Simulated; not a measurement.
# How long does r²SCAN take for WS?

The system is a crystal of composition WS. A run at the r²SCAN level (4 atoms, 12×12×8 k mesh) took 9.5 s, on 1 thread of an Intel Xeon 6975P-C (Granite Rapids). Every run below took under five minutes.

Cell: 4 atoms, space group P6_3/mmc, edges of 3.151, 3.151 and 6.759 Å, angles of 90°, 90° and 120°, 14.53 Å³ per atom. Single points with forces and stress, run with an electronic-structure code. Settings: a 12×12×8 k mesh; no spin polarisation. Hardware for each run: 1 thread of an Intel Xeon 6975P-C (Granite Rapids).

| Method | Basis | Gap (eV) | Pressure (GPa) | Wall time | Notes |
| --- | --- | --- | --- | --- | --- |
| PBE+U | PAW, 420 eV | none | 2.6 | 8.9 s | U = 4 eV on W; also fields on a grid |
| r²SCAN | PAW, 500 eV | none | −2.8 | 9.5 s |  |

No ratio is drawn from the two times, since the runs differ in settings.

Starting cell: 4 atoms, space group P6_3/mmc, edges of 3.833, 3.833 and 6.618 Å, angles of 90°, 90° and 120°, 21.05 Å³ per atom. Relaxation of cell and atoms, run with an electronic-structure code. Settings: plane waves to 500 eV with PAW; a 12×12×6 k mesh; no spin polarisation. r²SCAN+U (U = 6.2 eV on W) took 2.3 min on 1 thread of an Intel Xeon at 2.7 GHz. Result: relaxed volume 17.62 Å³/atom, no gap.

The r²SCAN run was launched with `dft run input.yaml --threads 1 --pin off --max-ram 2560MiB --backend cpu --events-out ev --progress --plain --runs-dir out`.

Each time is the wall time of a single run on a host shared with other jobs, which makes it rough. The times of the program are those of a development build of December 2026. The results hold for the settings shown, and need not be converged.
